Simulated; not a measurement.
# The cost of calculations on C6H6NPSi

C6H6NPSi (SMILES N#Cc1cccpc1[SiH3]) has 15 atoms, and is taken here as neutral and with spin multiplicity 1. A run at the CCSD(T)/def2-SVP level (164 basis functions) finished in 2.0 min, on 2 threads of an Intel Xeon Platinum 8259CL (Cascade Lake). Every run below took under five minutes.

Neighbour distances include: C–P 1.74 Å, Si–C 1.89 Å, C–N 1.16 Å, C–C 1.39 to 1.44 Å. Single points, run with an electronic-structure code. Each run used 2 threads of an Intel Xeon Platinum 8259CL (Cascade Lake).
- MP2 (def2-TZVPP, 385 functions; 17 frozen orbitals): 65 s; energy −916.30477 hartree, correlation energy −1.38941 hartree
- CCSD(T) (def2-SVP, 164 functions; 17 frozen orbitals): 2.0 min; energy −915.62644 hartree, correlation energy −1.24830 hartree

No ratio is drawn from the two times, since the runs differ in settings.

Another geometry was used too. Neighbour distances include: C–P 1.74 to 1.75 Å, Si–C 1.90 Å, C–N 1.15 Å, C–C 1.38 to 1.42 Å. Single point, computed with an electronic-structure code. Settings: def2-SVP (164 functions); no search from other starts. r²SCAN-D4 took 5.4 s on 2 threads of an Intel Xeon Platinum 8259CL (Cascade Lake). Result: energy −917.18552 hartree, HOMO–LUMO gap 4.13 eV.

The CCSD(T)/def2-SVP run was launched with `dft run input.yaml --threads 2 --pin off --max-ram 5220MiB --events-out events.jsonl --progress --plain --runs-dir runs`.

Times are wall-clock times, each measured once on a host shared with other jobs, which makes it rough. The times of the program are those of a development build of December 2026. Unless noted, its times include a search for a lower state from other starts. The results hold for the settings shown, and need not be converged.
